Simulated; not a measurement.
# AlAsH2 at 11 levels of theory: results, times and hardware

AlAsH2 has 4 atoms, and is taken here as neutral and with spin multiplicity 1. A run at the CCSDTQ/cc-pVDZ level (55 basis functions) finished in 18 s, on one NVIDIA H100 GPU and 2 threads of an AMD EPYC 7R13 (Zen 3). Every run below took under a minute.

Neighbour distances: Al–As 2.44 Å, Al–H 1.59 Å. Single points, computed with an electronic-structure code.

| Method | Basis | Energy (hartree) | Correlation energy (hartree) | Wall time | Hardware | Notes |
| --- | --- | --- | --- | --- | --- | --- |
| PBE | cc-pVTZ (105 functions) | −2479.01590 | – | 25 s | 1 thread, AMD EPYC 7R13 (Zen 3) | unrestricted |
| r²SCAN | cc-pVTZ (105 functions) | −2479.46013 | – | 55 s | 1 thread, AMD EPYC 7R13 (Zen 3) | unrestricted |
| HF | cc-pVTZ (105 functions) | −2477.31329 | – | 15 s | 1 thread, AMD EPYC 7R13 (Zen 3) | unrestricted |
| B3LYP | cc-pVTZ (105 functions) | −2479.56675 | – | 27 s | 1 thread, AMD EPYC 7R13 (Zen 3) | unrestricted |
| PBE0 | cc-pVTZ (105 functions) | −2479.10884 | – | 22 s | 1 thread, AMD EPYC 7R13 (Zen 3) | unrestricted |
| ωB97M-V | cc-pVTZ (105 functions) | −2479.35058 | – | 52 s | 1 thread, AMD EPYC 7R13 (Zen 3) | unrestricted |
| B2PLYP | cc-pVTZ (105 functions) | −2478.96644 | – | 20 s | 1 thread, AMD EPYC 7R13 (Zen 3) | 19 frozen orbitals; unrestricted |
| RPA@PBE | cc-pVTZ (105 functions) | −2477.64531 | −0.36734 | 26 s | 1 thread, AMD EPYC 7R13 (Zen 3) | 19 frozen orbitals; unrestricted |
| CCSD(T) | cc-pVTZ (105 functions) | −2477.50545 | −0.23071 | 9.5 s | 1 thread, AMD EPYC 7R13 (Zen 3) | 19 frozen orbitals |
| CCSDT(Q) | cc-pVDZ (55 functions) | −2477.38159 | −0.19134 | 7.0 s | 1 thread, AMD EPYC 7R13 (Zen 3) | 19 frozen orbitals |
| CCSDTQ | cc-pVDZ (55 functions) | −2477.38172 | −0.19147 | 18 s | 1 × NVIDIA H100 + 2 threads, AMD EPYC 7R13 (Zen 3) | 19 frozen orbitals |

No ratio to PBE/cc-pVTZ is drawn for the higher levels, because of different hardware or settings or searches for a lower state. ⟨S²⟩ of the unrestricted determinant reaches 1.01, against 0.00 for a pure spin state.

The CCSDTQ/cc-pVDZ run was launched with `dft run in.yaml --threads 2 --pin off --events-out ev --progress --plain --max-ram 23808MiB --backend cuda --devices 0, --max-vram 18GiB`.

Times are wall-clock times, each measured once on a host shared with other jobs, which makes it rough. Other jobs may have used the GPU too. The program was a development build of December 2026, and later builds may differ in speed. Unless noted, its times include a search for a lower state from other starts. Results belong to these settings; their convergence is not shown here.
